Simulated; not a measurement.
# The cost of calculations on CH5O2

CH5O2 (SMILES OC[OH2+]) has 8 atoms, and is taken here with a charge of +1 and with spin multiplicity 1. A run at the CCSD(T)/def2-QZVPP level (318 basis functions) needed 18 min, on 4 threads of an Intel Xeon at 2.5 GHz (Skylake/Cascade Lake).

Neighbour distances: C–O 1.31 to 1.64 Å, O–H 0.97 Å, C–H 1.09 Å. Single points, computed with an electronic-structure code. Hardware for each run: 4 threads of an Intel Xeon at 2.5 GHz (Skylake/Cascade Lake).

| Method | Basis | Energy (hartree) | Correlation energy (hartree) | Wall time | Notes |
| --- | --- | --- | --- | --- | --- |
| LDA | def2-TZVPP | −189.87345 | – | 1.2 s |  |
| PBE-D4 | def2-TZVPP | −191.12825 | – | 1.5 s |  |
| r²SCAN-D4 | def2-TZVPP | −191.24001 | – | 2.6 s |  |
| B3LYP-D4 | def2-TZVPP | −191.34694 | – | 2.1 s |  |
| PBE0-D4 | def2-SVP (67 functions) | −190.90238 | – | 1.0 s |  |
| ωB97M-V | def2-TZVPP | −191.26547 | – | 4.4 s |  |
| B2PLYP | def2-TZVPP | −191.20285 | – | 3.5 s | 3 frozen orbitals |
| CCSD(T) | def2-TZVPP | −190.99742 | −0.69389 | 18 s | 3 frozen orbitals |
| CCSD(T) | def2-QZVPP (318 functions) | −191.05217 | −0.73982 | 18 min | 3 frozen orbitals |

At the same numerical settings on the same kind of machine, ωB97M-V/def2-TZVPP took about 2.9 times as long as PBE-D4/def2-TZVPP, B2PLYP/def2-TZVPP about 2.2 times and CCSD(T)/def2-TZVPP about 12 times. No ratio to PBE-D4/def2-TZVPP is drawn for PBE0-D4/def2-SVP or CCSD(T)/def2-QZVPP, since the runs differ in settings.

The CCSD(T)/def2-QZVPP run was launched with `dft run input.yaml --threads 4 --pin off --max-ram 10240MiB --backend cpu --events-out ev --progress --plain --runs-dir out`.

Times are wall-clock times, each measured once on a shared host, where other jobs can slow it. The program was a development build of December 2026, and later builds may differ in speed. Unless noted, its times include a search for a lower state from other starts. The results hold for the settings shown, and need not be converged.
